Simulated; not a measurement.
# CH4AuO at 3 levels of theory: results, times and hardware

CH4AuO (SMILES C[O][AuH-]) has 7 atoms, and is taken here with a charge of −1 and with spin multiplicity 1. A run at the CCSD(T)/def2-SVPD level (110 basis functions) needed 17 s, on 2 threads of an Arm Neoverse V2. Every run below took under a minute.

Neighbour distances: Au–O 2.09 Å, C–O 1.37 Å, Au–H 1.58 Å, C–H 1.12 Å. Single points, computed with an electronic-structure code. Settings: core potential. Hardware for each run: 2 threads of an Arm Neoverse V2.

| Method | Basis | Energy (hartree) | Correlation energy (hartree) | HOMO–LUMO gap (eV) | Wall time | Notes |
| --- | --- | --- | --- | --- | --- | --- |
| PBE0 | def2-TZVPD (156 functions) | −251.43122 | – | 5.28 | 2.7 s | also forces |
| MP2 | def2-TZVPPD (204 functions) | −251.00797 | −1.10235 | – | 3.0 s | 2 frozen orbitals |
| CCSD(T) | def2-SVPD (110 functions) | −250.55575 | −0.78787 | – | 17 s | 2 frozen orbitals |

No ratio to PBE0/def2-TZVPD is drawn for MP2/def2-TZVPPD or CCSD(T)/def2-SVPD, since the runs differ in settings.

The CCSD(T)/def2-SVPD run was launched with `dft run input.yaml --threads 2 --pin off --max-ram 4350MiB --events-out events.jsonl --progress --plain --runs-dir runs`.

Each time is the wall time of a single run on a shared host, where other jobs can slow it. The times of the program are those of a development build of December 2026. Unless noted, its times include a search for a lower state from other starts. Results belong to these settings; their convergence is not shown here.
